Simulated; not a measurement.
# Ta3Te6: results and run times by method

Ta3Te6 has 9 atoms, and is taken here as neutral and with spin multiplicity 4, which need not be its ground state. A run at the MP2/def2-SVP level (252 basis functions) finished in 87 s, on 4 threads of an Arm Neoverse V1, building on an earlier run. Every run below took under five minutes.

Neighbour distances: Ta–Ta 2.62 to 3.01 Å, Ta–Te 2.57 to 2.85 Å, Te–Te 3.39 Å. Single points, computed with an electronic-structure code. Settings: def2-SVP (252 functions); unrestricted; no search from other starts; core potential; started from an earlier run. Hardware for each run: 4 threads of an Arm Neoverse V1.
- LDA: 11 s; energy −1776.96902 hartree
- PBE-D4: 24 s; energy −1779.64190 hartree
- r²SCAN-D4: 62 s; energy −1780.26020 hartree
- PBE0-D4: 56 s; energy −1779.57964 hartree
- r²SCAN0-D4: 2.1 min; energy −1779.91570 hartree
- MP2 (24 frozen orbitals): 87 s; energy −1773.03377 hartree, correlation energy −1.66458 hartree

No ratio to PBE-D4 is drawn for the higher levels, because of a start from an earlier run. ⟨S²⟩ of the unrestricted determinant reaches 4.65, against 3.75 for a pure spin state.

The MP2 run was launched with `dft run in.yaml --threads 4 --pin off --events-out ev --progress --plain --max-ram 6963MiB`.

Each time is the wall time of a single run on a shared host, where other jobs can slow it. The times of the program are those of a development build of December 2026. Results belong to these settings; their convergence is not shown here.
